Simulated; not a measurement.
# What PBE and PBE0 cost for C4H9InOS2

C4H9InOS2 has 17 atoms, and is taken here as neutral and with spin multiplicity 3, which need not be its ground state. A run at the PBE0-D4/def2-TZVP level (333 basis functions) finished in 26 s, on 4 threads of an Arm Neoverse V2.

Neighbour distances include: In–S 2.62 to 2.65 Å, In–C 2.15 Å, C–S 1.70 to 1.71 Å, C–O 1.32 to 1.42 Å. Single points, computed with an electronic-structure code. Settings: def2-TZVP (333 functions); unrestricted; no search from other starts; core potential. Hardware for each run: 4 threads of an Arm Neoverse V2.

| Method | Energy (hartree) | Wall time | Notes |
| --- | --- | --- | --- |
| PBE-D4 | −1219.00531 | 12 s | started from an earlier run |
| r²SCAN-D4 | −1219.51149 | 24 s | started from an earlier run |
| PBE0-D4 | −1219.08346 | 26 s |  |

No ratio to PBE-D4 is drawn for r²SCAN-D4 or PBE0-D4, because of different settings or a start from an earlier run.

The PBE0-D4 run was launched with `dft run in.yaml --threads 4 --pin off --events-out ev --progress --plain --max-ram 4787MiB`.

Each time is the wall time of a single run on a shared host, where other jobs can slow it. The times of the program are those of a development build of December 2026. The results hold for the settings shown, and need not be converged.
